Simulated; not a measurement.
# The cost of calculations on C3H6O2Si

C3H6O2Si (SMILES C[SiH2]OC1=CO1) has 12 atoms, and is taken here as neutral and with spin multiplicity 1. A geometry optimisation at the B3LYP/STO-3G level (40 basis functions) took 1.9 min, on 1 thread of an Intel Xeon Platinum 8488C (Sapphire Rapids). Every run below took under five minutes.

Neighbour distances at the start include: Si–O 1.68 Å, Si–C 1.89 Å, C–O 1.28 to 1.44 Å, C–C 1.38 Å. Geometry optimisations, run with an electronic-structure code.

| Method | Basis | Energy (hartree) | Dipole (D) | Wall time | Hardware | Notes |
| --- | --- | --- | --- | --- | --- | --- |
| PBE-D4 | def2-SVP (118 functions) | −557.04150 | 3.59 | 30 s | 4 threads, Arm Neoverse V1 |  |
| B3LYP | STO-3G (40 functions) | −550.89319 | 2.04 | 1.9 min | 1 thread, Intel Xeon Platinum 8488C (Sapphire Rapids) | unrestricted |

No cost ratio is given, since the runs differ in hardware and settings.

The B3LYP/STO-3G run was launched with `dft run input.yaml --threads 1 --pin off --max-ram 2048MiB --backend cpu --events-out ev --progress --plain --runs-dir out`.

Each time is the wall time of a single run on a shared host, where other jobs can slow it. The times of the program are those of a development build of December 2026. Unless noted, its times include a search for a lower state from other starts. The results hold for the settings shown, and need not be converged.
